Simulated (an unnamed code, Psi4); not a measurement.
# What PBE and CCSD(T) cost for C4H8O2

C4H8O2 has 14 atoms, and is taken here with a charge of +1 and with spin multiplicity 2. A run at the CCSD(T)/def2-TZVPP level (298 basis functions) needed 33 s in the unnamed code, on one NVIDIA H100 GPU and 2 threads of an AMD EPYC 7R13 (Zen 3).

Neighbour distances: C–O 1.42 Å, C–C 1.51 Å, C–H 1.09 to 1.10 Å. Single points, computed with the unnamed code. Settings: unrestricted. Each run used one NVIDIA H100 GPU and 2 threads of an AMD EPYC 7R13 (Zen 3).

| Method | Basis | Energy (hartree) | Correlation energy (hartree) | Wall time | Notes |
| --- | --- | --- | --- | --- | --- |
| PBE-D4 | def2-TZVPP (298 functions) | −307.08863 | – | 3.3 s |  |
| r²SCAN-D4 | def2-TZVPP (298 functions) | −307.27766 | – | 4.7 s |  |
| B3LYP-D4 | def2-TZVPP (298 functions) | −307.45309 | – | 4.1 s |  |
| PBE0-D4 | def2-TZVPP (298 functions) | −307.09159 | – | 4.1 s |  |
| ωB97M-V | def2-TZVPP (298 functions) | −307.29849 | – | 12 s |  |
| B2PLYP | def2-TZVPP (298 functions) | −307.17109 | – | 14 s | 6 frozen orbitals |
| MP2 | def2-QZVPP (582 functions) | −306.79759 | −1.16398 | 16 s | 6 frozen orbitals |
| CCSD(T) | def2-TZVPP (298 functions) | −306.81301 | −1.19327 | 33 s | 6 frozen orbitals |

No ratio to PBE-D4/def2-TZVPP is drawn for the higher levels, because of different settings or searches for a lower state.

Another geometry was used too. Neighbour distances: C–O 1.41 Å, C–C 1.51 Å, C–H 1.09 to 1.10 Å. Single points, computed with Psi4 1.11. Settings: 6-31G* (100 functions); unrestricted.

| Method | Energy (hartree) | Correlation energy (hartree) | Notes |
| --- | --- | --- | --- |
| PBE | −306.96918 | – | also forces |
| r²SCAN | −307.15993 | – | also forces |
| HF | −305.48174 | – | also forces |
| PBE0 | −306.98091 | – |  |
| DSD-PBEP86 | −306.66690 | – | 6 frozen orbitals; density fitting for correlation |
| MP2 | −306.36020 | −0.87846 | 6 frozen orbitals |

No ratio to PBE is drawn for the higher levels, because of different hardware or settings or possibly different loads on the hosts.

The CCSD(T)/def2-TZVPP run was launched with `dft run in.yaml --threads 2 --pin off --events-out ev --progress --plain --max-ram 22528MiB --backend cuda --devices 0, --max-vram 18GiB`.

Times are wall-clock times, each measured once on a shared host, where other jobs can slow it. Other jobs may have used the GPU too. The unnamed code was a development build of December 2026, and later builds may differ in speed. Unless noted, its times include a search for a lower state from other starts. The results hold for the settings shown, and need not be converged.
